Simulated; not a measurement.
# The cost of calculations on C2H7InS2

C2H7InS2 (SMILES C[CH2][In]([SH])[SH]) has 12 atoms, and is taken here as neutral and with spin multiplicity 3, which need not be its ground state. A run at the B97/def2-mTZVP level (139 basis functions) needed 6.0 s, on 4 threads of an Intel Xeon Platinum 8375C (Ice Lake). Every run below took under five minutes.

Neighbour distances include: In–S 2.39 to 2.40 Å, In–C 2.15 Å, C–C 1.52 Å, S–H 1.34 Å. Single point with forces, computed with an electronic-structure code. Settings: def2-mTZVPP (163 functions); unrestricted; scalar-relativistic; core potential. r²SCAN took 60 s on 4 threads of an Intel Xeon Platinum 8375C (Ice Lake). Result: energy −1068.81341 hartree, dipole 0.85 D.

Another geometry was used too. Neighbour distances include: In–S 2.36 to 2.40 Å, In–C 2.18 Å, C–C 1.42 Å, S–H 1.36 to 1.40 Å. The geometry need not be a minimum. Single point, run with an electronic-structure code. Settings: def2-mTZVP (139 functions); restricted open-shell; no search from other starts; core potential. B97 took 6.0 s on 4 threads of an Intel Xeon Platinum 8375C (Ice Lake). Result: energy −1066.74573 hartree.

The B97/def2-mTZVP run was launched with `dft run in.yaml --threads 4 --pin off --events-out ev --progress --plain --max-ram 10444MiB`.

Times are wall-clock times, each measured once on a host shared with other jobs, which makes it rough. The times of the program are those of a development build of December 2026. Unless noted, its times include a search for a lower state from other starts. The results hold for the settings shown, and need not be converged.
